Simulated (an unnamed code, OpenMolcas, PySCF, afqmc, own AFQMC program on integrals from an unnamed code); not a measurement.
# What PBE and CCSD(T) cost for NHO

NHO has 3 atoms, and is taken here as neutral and with spin multiplicity 3, which need not be its ground state. A run at the CCSD(T)/def2-QZVPP level (144 basis functions) finished in 7.5 s in the unnamed code, on 4 threads of an Arm Neoverse V2.

Neighbour distances: N–O 1.21 Å, N–H 1.03 Å. Single points, computed with the unnamed code. Settings: unrestricted.

| Method | Basis | Energy (hartree) | Correlation energy (hartree) | Wall time | Hardware | Notes |
| --- | --- | --- | --- | --- | --- | --- |
| PBE | cc-pVDZ (33 functions) | −130.32991 | – | 0.36 s | 1 thread, AMD EPYC 7R13 (Zen 3) |  |
| r²SCAN | cc-pVDZ (33 functions) | −130.40347 | – | 0.82 s | 1 thread, AMD EPYC 7R13 (Zen 3) |  |
| HF | cc-pVDZ (33 functions) | −129.80215 | – | 0.15 s | 1 thread, AMD EPYC 7R13 (Zen 3) |  |
| B3LYP | cc-pVDZ (33 functions) | −130.46380 | – | 0.45 s | 1 thread, AMD EPYC 7R13 (Zen 3) |  |
| PBE0 | cc-pVDZ (33 functions) | −130.32573 | – | 0.45 s | 1 thread, AMD EPYC 7R13 (Zen 3) |  |
| ωB97M-V | cc-pVDZ (33 functions) | −130.42070 | – | 1.3 s | 1 thread, AMD EPYC 7R13 (Zen 3) |  |
| B2PLYP | cc-pVDZ (33 functions) | −130.34890 | – | 0.54 s | 1 thread, AMD EPYC 7R13 (Zen 3) | 2 frozen orbitals |
| RPA@PBE | cc-pVDZ (33 functions) | −130.28000 | −0.49772 | 0.52 s | 1 thread, AMD EPYC 7R13 (Zen 3) | 2 frozen orbitals |
| CCSD(T) | cc-pVDZ (33 functions) | −130.14156 | −0.33941 | 0.69 s | 1 thread, AMD EPYC 7R13 (Zen 3) | 2 frozen orbitals |
| CCSD(T) | def2-QZVPP (144 functions) | −130.30986 | −0.45589 | 7.5 s | 4 threads, Arm Neoverse V2 | 2 frozen orbitals |
| CCSDT(Q) | cc-pVDZ (33 functions) | −130.14335 | −0.34120 | 12 s | 1 thread, AMD EPYC 7R13 (Zen 3) | 2 frozen orbitals |
| CCSDTQ | cc-pVDZ (33 functions) | −130.14323 | −0.34108 | 53 s | 1 × NVIDIA H100 + 2 threads, AMD EPYC 7R13 (Zen 3) | 2 frozen orbitals |

No ratio to PBE/cc-pVDZ is drawn for the higher levels, because of different hardware or settings or searches for a lower state. CCSDTQ/cc-pVDZ lies 1.67 millihartree below CCSD(T)/cc-pVDZ.

Another geometry was used too. Neighbour distances: N–O 1.20 Å, N–H 1.06 Å. Single points, computed with PySCF 2.14.0. Settings: STO-6G (11 functions); unrestricted. Each run used 1 thread of an Arm Neoverse V2.

| Method | Energy (hartree) | Correlation energy (hartree) | Dipole (D) | Notes |
| --- | --- | --- | --- | --- |
| PBE | −129.79089 | – | 1.41 |  |
| r²SCAN | −129.88946 | – | 1.46 |  |
| B3LYP | −129.91944 | – | 1.45 |  |
| B2PLYP | −129.74749 | – | – | 2 frozen orbitals |
| MP2 | −129.37507 | −0.06890 | – | 2 frozen orbitals |
| CISD | −129.40020 | −0.09404 | – | 2 frozen orbitals |
| CCSD(T) | −129.40510 | −0.09894 | – | 2 frozen orbitals |
| CCSDT | −129.40537 | −0.09921 | – | 2 frozen orbitals |

No ratio to PBE is drawn for the higher levels, because of a very short run. CCSDT lies 0.27 millihartree below CCSD(T).

Neighbour distances: N–O 1.21 Å, N–H 1.03 Å. The geometry need not be a minimum. Single point, computed with afqmc (an in-house AFQMC program). Settings: cc-pVDZ (33 functions); unrestricted; 12 correlated electrons; integrals made beforehand. AFQMC/HF (phaseless, with the HF trial state; statistical error 2.62 millihartree) result: energy −130.13462 hartree.

Neighbour distances: N–O 1.20 Å, N–H 1.06 Å. Single points, computed with OpenMolcas 26.06. Settings: STO-3G (11 functions); unrestricted. Each run used 1 thread of an Arm Neoverse V2.

| Method | Energy (hartree) | Dipole (D) |
| --- | --- | --- |
| PBE | −128.54175 | 1.37 |
| r²SCAN | −128.63727 | 1.42 |
| HF | −128.06813 | 1.56 |
| PBE0 | −128.55835 | 1.44 |

The CCSD(T)/def2-QZVPP run was launched with `dft run in.yaml --threads 4 --pin off --events-out ev --progress --plain --max-ram 9574MiB`.

Each time is the wall time of a single run on a host shared with other jobs, which makes it rough. Other jobs may have used the GPU too. The times of the unnamed code are those of a development build of December 2026. Unless noted, its times include a search for a lower state from other starts. The results hold for the settings shown, and need not be converged.
